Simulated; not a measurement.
How long does HSE06 take for Al15O23Cl?

The system is a supercell of composition Al15O23Cl with a charge of −2 per cell. A run at the HSE06 level (39 atoms, 1×1×1 shifted k mesh) finished in 8.1 s, on one NVIDIA H100 GPU and 2 threads of an AMD EPYC 7R13 (Zen 3), building on an earlier run. Every run below took under ten seconds.

Cell: 39 atoms, edges of 5.181, 10.361 and 10.361 Å, angles of 55.3°, 8.98 Å³ per atom. Single points with forces, run with an electronic-structure code. Settings: a 1×1×1 shifted k mesh; no spin polarisation. Each run used one NVIDIA H100 GPU and 2 threads of an AMD EPYC 7R13 (Zen 3).

Method  Basis                         Gap (eV)  Largest force (eV/Å)  Wall time  Notes
LDA     PAW (an earlier set), 420 eV  5.98      0.330                 5.9 s
PBE     PAW (an earlier set), 550 eV  6.06      0.002                 6.8 s
r²SCAN  PAW (an earlier set), 500 eV  6.92      0.271                 5.5 s
HSE06   PAW (an earlier set), 420 eV  8.00      0.344                 8.1 s      started from an earlier run; also populations and analysis of states

No ratio to PBE is drawn for r²SCAN or HSE06, since the runs differ in settings. From LDA to HSE06 the gap goes from 5.98 to 8.00 eV.

Times are wall-clock times, each measured once on a host shared with other jobs, which makes it rough. Other jobs may have used the GPU too. The program was a development build of December 2026, and later builds may differ in speed. Gaps lie between the cell's highest filled and lowest empty level on the k mesh. The 1×1×1 mesh is coarse, and a denser one would cost more. Results belong to these settings; their convergence is not shown here.
